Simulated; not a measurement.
# Timings for C5H6O2: r²SCAN, CCSD(T) and more

C5H6O2 (SMILES O=CC1(C=O)CC1) has 13 atoms, and is taken here as neutral and with spin multiplicity 1. A run at the CCSD(T)/def2-SVP level (128 basis functions) needed 41 s, on 2 threads of an Arm Neoverse V1. Every run below took under a minute.

Neighbour distances: C–O 1.20 Å, C–C 1.47 to 1.53 Å, C–H 1.09 to 1.12 Å. Single points, computed with an electronic-structure code. Each run used 2 threads of an Arm Neoverse V1.

| Method | Basis | Energy (hartree) | Correlation energy (hartree) | Wall time | Notes |
| --- | --- | --- | --- | --- | --- |
| MP2 | def2-TZVPP (301 functions) | −343.90952 | −1.26180 | 14 s | 7 frozen orbitals |
| CCSD(T) | def2-SVP (128 functions) | −343.35980 | −1.10501 | 41 s | 7 frozen orbitals |

No ratio is drawn from the two times, since the runs differ in settings.

Another geometry was used too. Neighbour distances: C–O 1.20 Å, C–C 1.47 to 1.53 Å, C–H 1.08 to 1.11 Å. Single point, run with an electronic-structure code. Settings: def2-SVP (128 functions); no search from other starts. r²SCAN-D4 took 3.3 s on 2 threads of an Arm Neoverse V1. Result: energy −344.09754 hartree, HOMO–LUMO gap 4.13 eV.

The CCSD(T)/def2-SVP run was launched with `dft run input.yaml --threads 2 --pin off --max-ram 5220MiB --events-out events.jsonl --progress --plain --runs-dir runs`.

Times are wall-clock times, each measured once on a host shared with other jobs, which makes it rough. The program was a development build of December 2026, and later builds may differ in speed. Unless noted, its times include a search for a lower state from other starts. The results hold for the settings shown, and need not be converged.
